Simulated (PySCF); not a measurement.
# How long does PBE0 take for CH3BCl2NaO?

CH3BCl2NaO has 9 atoms, and is taken here with a charge of +1 and with spin multiplicity 1. An NMR calculation at the PBE0/pcSseg-1 level (130 basis functions) needed 11 s in PySCF, on 1 thread of an Arm Neoverse V1.

Neighbour distances include: Na–Cl 2.75 to 2.79 Å, B–Cl 1.79 Å, C–O 1.42 Å, B–O 1.30 Å. NMR calculation, computed with PySCF 2.14.0 (with in-house routines). Settings: pcSseg-1 (130 functions); density fitting. PBE0 took 11 s on 1 thread of an Arm Neoverse V1. Result: mean C shielding 122.6 ppm, mean H shielding 26.79 ppm, HOMO–LUMO gap 7.94 eV.

The geometry is the same as above. Single point, computed with PySCF 2.14.0 (with in-house routines). Settings: def2-TZVP (217 functions); density fitting. ωB97X-D3(BJ) took 15 s on 1 thread of an Arm Neoverse V1. Result: energy −1222.79642 hartree, HOMO–LUMO gap 11.80 eV.

Each time is the wall time of a single run on a host shared with other jobs, which makes it rough. The results hold for the settings shown, and need not be converged.
